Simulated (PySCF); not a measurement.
# C8H10OSi: results and run times by method

C8H10OSi (SMILES C1=CC(c2ccco2)[SiH2]C1) has 20 atoms, and is taken here as neutral and with spin multiplicity 1. An NMR calculation at the PBE0/pcSseg-1 level (227 basis functions) finished in 48 s in PySCF, on 1 thread of an Arm Neoverse V1. Every run below took under a minute.

Neighbour distances include: Si–C 1.90 to 1.92 Å, C–O 1.35 Å, C–C 1.34 to 1.51 Å, Si–H 1.49 to 1.50 Å. NMR calculations, run with PySCF 2.14.0 (with in-house routines). Settings: pcSseg-1 (227 functions); density fitting. Each run used 1 thread of an Arm Neoverse V1.
- PBE0 (continuum solvent, chloroform; also field gradients): 48 s; mean C shielding 76.6 ppm, mean H shielding 26.41 ppm, HOMO–LUMO gap 6.39 eV
- ωB97X-D: 58 s; mean C shielding 76.5 ppm, mean H shielding 26.68 ppm, HOMO–LUMO gap 9.89 eV

No cost ratio is given, since the runs differ in settings.

Each time is the wall time of a single run on a shared host, where other jobs can slow it. Results belong to these settings; their convergence is not shown here.
